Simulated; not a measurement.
# SnGeSiH5F at 2 levels of theory: results, times and hardware

SnGeSiH5F (SMILES [F][Ge]([SiH3])=[SnH2]) has 9 atoms, and is taken here as neutral and with spin multiplicity 1. A run at the r²SCAN-D4/def2-SVP level (115 basis functions) finished in 1.4 s, on 2 threads of an Intel Xeon 6975P-C (Granite Rapids). Every run below took under ten seconds.

Neighbour distances include: Sn–Ge 2.69 Å, Ge–Si 2.46 Å, Ge–F 1.84 Å, Sn–H 1.80 to 1.81 Å. Single points, computed with an electronic-structure code. Each one ran with 2 threads of an Intel Xeon 6975P-C (Granite Rapids).

| Method | Basis | Energy (hartree) | HOMO–LUMO gap (eV) | Wall time | Notes |
| --- | --- | --- | --- | --- | --- |
| r²SCAN-D4 | def2-SVP (115 functions) | −2683.19547 | 1.73 | 1.4 s | no search from other starts; core potential |
| HF | STO-3G (64 functions) | −8401.50665 | – | 0.86 s |  |

No ratio is drawn from the two times, since the runs differ in settings.

The r²SCAN-D4/def2-SVP run was launched with `dft run input.yaml --threads 2 --pin off --max-ram 4350MiB --events-out events.jsonl --progress --plain --runs-dir runs`.

Each time is the wall time of a single run on a shared host, where other jobs can slow it. The times of the program are those of a development build of December 2026. Unless noted, its times include a search for a lower state from other starts. The results hold for the settings shown, and need not be converged.
